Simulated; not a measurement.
# SiNH4S: results and run times by method

SiNH4S (SMILES [NH3+][SiH]=S) has 7 atoms, and is taken here with a charge of +1 and with spin multiplicity 1. A run at the CCSD(T)/def2-TZVPP level (171 basis functions) took 21 s, on 2 threads of an Arm Neoverse V1.

Neighbour distances: Si–S 1.90 Å, Si–N 1.90 Å, Si–H 1.47 Å, N–H 1.02 Å. Single points, computed with an electronic-structure code. Settings: def2-TZVPP (171 functions). Hardware for each run: 2 threads of an Arm Neoverse V1.

| Method | Energy (hartree) | Correlation energy (hartree) | HOMO–LUMO gap (eV) | Wall time | Notes |
| --- | --- | --- | --- | --- | --- |
| PBE-D4 | −744.26984 | – | – | 1.7 s |  |
| r²SCAN-D4 | −744.56879 | – | – | 3.7 s |  |
| B3LYP-D4 | −744.69955 | – | – | 2.3 s |  |
| PBE0-D4 | −744.33008 | – | 5.08 | 2.4 s |  |
| ωB97M-V | −744.58351 | – | – | 7.5 s |  |
| CCSD(T) | −743.62714 | −0.55409 | – | 21 s | 11 frozen orbitals |

With matching settings and hardware, r²SCAN-D4 took about 2.2 times as long as PBE-D4, ωB97M-V about 4.5 times and CCSD(T) about 13 times.

The CCSD(T) run was launched with `dft run in.yaml --threads 2 --pin off --events-out ev --progress --plain --max-ram 4352MiB`.

Times are wall-clock times, each measured once on a host shared with other jobs, which makes it rough. The times of the program are those of a development build of December 2026. Unless noted, its times include a search for a lower state from other starts. The results hold for the settings shown, and need not be converged.
